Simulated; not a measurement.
# Timings for BSBr: PBE, MP2 and more

BSBr (SMILES S=BBr) has 3 atoms, and is taken here as neutral and with spin multiplicity 1. A geometry optimisation at the MP2/def2-TZVPP level (121 basis functions) needed 43 s, on 2 threads of an Intel Xeon at 2.5 GHz (Skylake/Cascade Lake).

Neighbour distances at the start: B–Br 1.83 Å, B–S 1.61 Å. Geometry optimisations, run with an electronic-structure code.
- PBE-D4 (def2-TZVPP, 121 functions): 18 s on 2 threads of an Intel Xeon at 2.5 GHz (Skylake/Cascade Lake); energy −2996.68021 hartree, dipole 1.78 D
- r²SCAN-D4 (def2-TZVPP, 121 functions): 34 s on 2 threads of an Intel Xeon at 2.5 GHz (Skylake/Cascade Lake); energy −2997.21493 hartree, dipole 1.86 D
- B3LYP-D4 (def2-TZVPP, 121 functions): 20 s on 2 threads of an Intel Xeon at 2.5 GHz (Skylake/Cascade Lake); energy −2997.32368 hartree, dipole 1.77 D
- B2PLYP (def2-TZVPP, 121 functions; 15 frozen orbitals): 78 s on 2 threads of an Intel Xeon at 2.5 GHz (Skylake/Cascade Lake); energy −2996.74116 hartree
- MP2 (def2-TZVPP, 121 functions; 15 frozen orbitals): 43 s on 2 threads of an Intel Xeon at 2.5 GHz (Skylake/Cascade Lake); energy −2995.23867 hartree, correlation energy −0.53239 hartree
- CCSD(T) (cc-pV(T+d)Z; 15 frozen orbitals): 3.4 min on 4 threads of an Intel Xeon at 2.5 GHz (Skylake/Cascade Lake); energy −2995.28880 hartree, correlation energy −0.52932 hartree

No ratio to PBE-D4/def2-TZVPP is drawn for the higher levels, because of different hardware or settings or possibly different numbers of steps.

The MP2/def2-TZVPP run was launched with `dft run input.yaml --threads 2 --pin off --max-ram 5120MiB --backend cpu --events-out ev --progress --plain --runs-dir out`.

Times are wall-clock times, each measured once on a shared host, where other jobs can slow it. The times of the program are those of a development build of December 2026. Unless noted, its times include a search for a lower state from other starts. The results hold for the settings shown, and need not be converged.
